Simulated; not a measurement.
# What PBE and CCSD(T) cost for CHS2

CHS2 has 4 atoms, and is taken here as neutral and with spin multiplicity 2. A run at the CCSD(T)/def2-TZVPP level (129 basis functions) needed 48 s, on 2 threads of an Arm Neoverse V2. Every run below took under a minute.

Neighbour distances: S–S 1.93 Å, C–S 1.58 Å, C–H 1.08 Å. Single points, computed with an electronic-structure code. Settings: def2-TZVPP (129 functions); unrestricted. Each one ran with 2 threads of an Arm Neoverse V2.

| Method | Energy (hartree) | Correlation energy (hartree) | Wall time | Notes |
| --- | --- | --- | --- | --- |
| PBE-D4 | −834.63584 | – | 3.3 s |  |
| r²SCAN-D4 | −834.94267 | – | 8.0 s |  |
| B3LYP-D4 | −835.05196 | – | 4.2 s |  |
| PBE0-D4 | −834.68959 | – | 4.2 s |  |
| ωB97M-V | −834.94620 | – | 12 s |  |
| CCSD(T) | −833.97144 | −0.52686 | 48 s | 11 frozen orbitals |

No ratio to PBE-D4 is drawn for the higher levels, because of different settings or searches for a lower state. ⟨S²⟩ of the unrestricted determinant reaches 1.41, against 0.75 for a pure spin state. The T1 diagnostic reaches 0.058, so coupled cluster is less dependable here than usual.

The CCSD(T) run was launched with `dft run in.yaml --threads 2 --pin off --events-out ev --progress --plain --max-ram 4352MiB`.

Each time is the wall time of a single run on a shared host, where other jobs can slow it. The program was a development build of December 2026, and later builds may differ in speed. Unless noted, its times include a search for a lower state from other starts. The results hold for the settings shown, and need not be converged.
